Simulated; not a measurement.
How long does RPA@PBE take for Ir4?

Ir4 has 4 atoms, and is taken here as neutral and with spin multiplicity 5, which need not be its ground state. A run at the RPA@PBE/def2-TZVP level (160 basis functions) needed 15 s, on 4 threads of an Arm Neoverse V1, building on an earlier run. Every run below took under five minutes.

Neighbour distances: Ir–Ir 2.38 to 2.45 Å. Single points, computed with an electronic-structure code. Settings: def2-TZVP (160 functions); unrestricted; no search from other starts; core potential; started from an earlier run. Hardware for each run: 4 threads of an Arm Neoverse V1.

Method     Energy (hartree)  Correlation energy (hartree)  Wall time  Notes
LDA        −416.81298        –                             8.0 s
PBE-D4     −417.58095        –                             12 s
r²SCAN-D4  −417.54379        –                             46 s
HF         −413.72202        –                             17 s
B3LYP-D4   −417.46581        –                             27 s
HSE06-D4   −417.27247        –                             29 s
PBE0-D4    −417.26986        –                             31 s
PBE-QIDH   −416.54204        –                             70 s       no frozen orbitals
MP2        −415.42187        −1.69985                      19 s       no frozen orbitals
RPA@PBE    −415.94932        −2.52016                      15 s       no frozen orbitals

No ratio to PBE-D4 is drawn for the higher levels, because of a start from an earlier run. ⟨S²⟩ of the unrestricted determinant reaches 8.14, against 6.00 for a pure spin state.

The RPA@PBE run was launched with:
    dft run in.yaml --threads 4 --pin off --events-out ev --progress --plain --max-ram 3916MiB

Times are wall-clock times, each measured once on a shared host, where other jobs can slow it. The times of the program are those of a development build of December 2026. The results hold for the settings shown, and need not be converged.
